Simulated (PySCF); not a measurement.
# Timings for LuBr2: PBE and TPSSh

LuBr2 has 3 atoms, and is taken here with a charge of +1 and with spin multiplicity 1. A run at the TPSSh level (97 basis functions) needed 5.8 s in PySCF, on 2 threads of an Arm Neoverse V1, building on an earlier run. Every run below took under ten seconds.

Neighbour distances: Lu–Br 2.47 Å. Single points with forces, run with PySCF 2.14.0. Settings: Lu lcecp-1-SVP with ECP60, Br def2-SVP (97 functions); density fitting; 14 f electrons in the core, outside the multiplicity; started from an earlier run. Hardware for each run: 2 threads of an Arm Neoverse V1.

| Method | Energy (hartree) | HOMO–LUMO gap (eV) | Wall time |
| --- | --- | --- | --- |
| PBE | −5186.79558 | 2.99 | 5.1 s |
| TPSSh | −5187.39478 | 4.03 | 5.8 s |

No cost ratio is given, because of a start from an earlier run.

The TPSSh run was launched with `OMP_NUM_THREADS=2 python run.py`.

Times are wall-clock times, each measured once on a shared host, where other jobs can slow it. The results hold for the settings shown, and need not be converged.
